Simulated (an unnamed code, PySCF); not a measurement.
# C3H8N2Si: results and run times by method

C3H8N2Si (SMILES C=CC=N[SiH2]N) has 14 atoms, and is taken here as neutral and with spin multiplicity 1.

Neighbour distances include: Si–N 1.72 to 1.74 Å, C–N 1.27 Å, C–C 1.34 to 1.48 Å, Si–H 1.50 Å. NMR calculations, run with PySCF 2.14.0 (with in-house routines). Settings: pcSseg-1 (149 functions); density fitting. Hardware for each run: 1 thread of an Arm Neoverse V1.

| Method | Mean C shielding (ppm) | Mean H shielding (ppm) | HOMO–LUMO gap (eV) | Wall time |
| --- | --- | --- | --- | --- |
| LDA | 27.8 | 25.77 | 2.85 | 17 s |
| PBE | 34.0 | 26.29 | 2.96 | 20 s |
| B3LYP | 31.4 | 26.58 | 4.91 | 12 s |
| PBE0 | 36.3 | 26.37 | 5.34 | 13 s |
| ωB97X-D | 35.7 | 26.52 | 9.05 | 18 s |

With matching settings and hardware, B3LYP took about 0.60 times as long as PBE. A ratio under one can come from fewer iterations or a quieter host. No ratio to PBE is drawn for PBE0 or ωB97X-D, because of possibly different loads on the hosts.

Another geometry was used too. Neighbour distances include: Si–N 1.74 to 1.77 Å, C–N 1.28 Å, C–C 1.35 to 1.47 Å, Si–H 1.51 Å. Single points, run with the unnamed code. Each run used 2 threads of an Intel Xeon at 2.7 GHz.

| Method | Basis | Energy (hartree) | Correlation energy (hartree) | Notes |
| --- | --- | --- | --- | --- |
| MP2 | def2-TZVPP (309 functions) | −517.22068 | −1.01789 | 10 frozen orbitals |
| CCSD(T) | def2-SVP (128 functions) | −516.75068 | −0.91759 | 10 frozen orbitals |

Another geometry was used too. Neighbour distances include: Si–N 1.72 to 1.73 Å, C–N 1.26 Å, C–C 1.33 to 1.46 Å, Si–H 1.46 Å. Single point, computed with the unnamed code. Settings: def2-SVP (128 functions); no search from other starts; r²SCAN-D4. Result: energy −517.69897 hartree.

The CCSD(T)/def2-SVP run was launched with `dft run input.yaml --threads 2 --pin off --max-ram 4350MiB --events-out events.jsonl --progress --plain --runs-dir runs`.

Times are wall-clock times, each measured once on a shared host, where other jobs can slow it. The unnamed code was a development build of December 2026. Results belong to these settings; their convergence is not shown here.
